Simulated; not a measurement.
# TaO2: results and run times by method

TaO2 has 3 atoms, and is taken here with a charge of −1 and with spin multiplicity 1. A run at the CCSD(T)/def2-TZVPPD level (139 basis functions) took 13 s, on 2 threads of an Arm Neoverse V2, building on an earlier run. Every run below took under a minute.

Neighbour distances: Ta–O 1.79 Å, O–O 1.34 Å. Single points, run with an electronic-structure code. Settings: no search from other starts; core potential; started from an earlier run. Each run used 2 threads of an Arm Neoverse V2.

| Method | Basis | Energy (hartree) | Correlation energy (hartree) | HOMO–LUMO gap (eV) | Wall time | Notes |
| --- | --- | --- | --- | --- | --- | --- |
| PBE-D4 | def2-TZVPD (123 functions) | −207.25846 | – | – | 6.5 s | also forces |
| revPBE-D4 | def2-TZVPD (123 functions) | −207.39893 | – | 0.00 | 4.9 s |  |
| r²SCAN-D4 | def2-TZVPD (123 functions) | −207.31194 | – | 0.41 | 19 s |  |
| PBE0-D4 | def2-TZVPD (123 functions) | −207.18339 | – | 1.91 | 7.5 s |  |
| B2PLYP | def2-TZVPD (123 functions) | −207.14024 | – | – | 21 s | 2 frozen orbitals |
| CCSD(T) | def2-TZVPPD (139 functions) | −206.87342 | −0.89332 | – | 13 s | 2 frozen orbitals |

No ratio to PBE-D4/def2-TZVPD is drawn for the higher levels, since the runs differ in settings. The highest filled level lies above zero in at least one run, where the extra charge is then held only by the finite basis.

The CCSD(T)/def2-TZVPPD run was launched with `dft run in.yaml --threads 2 --pin off --events-out ev --progress --plain --max-ram 4352MiB`.

Each time is the wall time of a single run on a shared host, where other jobs can slow it. The program was a development build of December 2026, and later builds may differ in speed. Results belong to these settings; their convergence is not shown here.
